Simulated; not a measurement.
# How long does PBE0 take for Ge3F5?

Ge3F5 has 8 atoms, and is taken here as neutral and with spin multiplicity 2. A run at the PBE0-D4/def2-TZVP level (299 basis functions) needed 39 s, on 4 threads of an Arm Neoverse V1, building on an earlier run.

Neighbour distances: Ge–Ge 2.61 to 2.74 Å, Ge–F 1.73 to 2.00 Å. Single points, run with an electronic-structure code. Settings: def2-TZVP (299 functions); unrestricted; no search from other starts; started from an earlier run. Each one ran with 4 threads of an Arm Neoverse V1.
- PBE-D4 (also forces): 11 s; energy −6729.28221 hartree, dipole 3.51 D
- r²SCAN-D4: 23 s; energy −6730.44465 hartree
- PBE0-D4: 39 s; energy −6729.41207 hartree

No ratio to PBE-D4 is drawn for r²SCAN-D4 or PBE0-D4, since the runs differ in settings.

The PBE0-D4 run was launched with `dft run in.yaml --threads 4 --pin off --events-out ev --progress --plain --max-ram 6963MiB`.

Times are wall-clock times, each measured once on a host shared with other jobs, which makes it rough. The times of the program are those of a development build of December 2026. The results hold for the settings shown, and need not be converged.
